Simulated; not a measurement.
What HF and r²SCAN cost for CFSiSn

CFSiSn (SMILES [C-]#[Si][Sn][F]) has 4 atoms, and is taken here with a charge of −1 and with spin multiplicity 1. A run at the r²SCAN-D4/def2-SVPD level (99 basis functions) finished in 6.0 s, on 1 thread of an AMD EPYC (Zen 3).

Neighbour distances: Sn–Si 2.45 Å, Sn–F 2.27 Å, Si–C 1.72 Å. Single points, computed with an electronic-structure code. Each one ran with 1 thread of an AMD EPYC (Zen 3).

Method     Basis                     Energy (hartree)  HOMO–LUMO gap (eV)  Wall time  Notes
r²SCAN-D4  def2-SVPD (99 functions)  −641.46458        1.27                6.0 s      no search from other starts; core potential
HF         STO-3G (46 functions)     −6383.86751       –                   4.2 s

No ratio is drawn from the two times, since the runs differ in settings.

The r²SCAN-D4/def2-SVPD run was launched with:
    dft run input.yaml --threads 1 --pin off --max-ram 2610MiB --events-out events.jsonl --progress --plain --runs-dir runs

Each time is the wall time of a single run on a shared host, where other jobs can slow it. The program was a development build of December 2026, and later builds may differ in speed. Unless noted, its times include a search for a lower state from other starts. The results hold for the settings shown, and need not be converged.
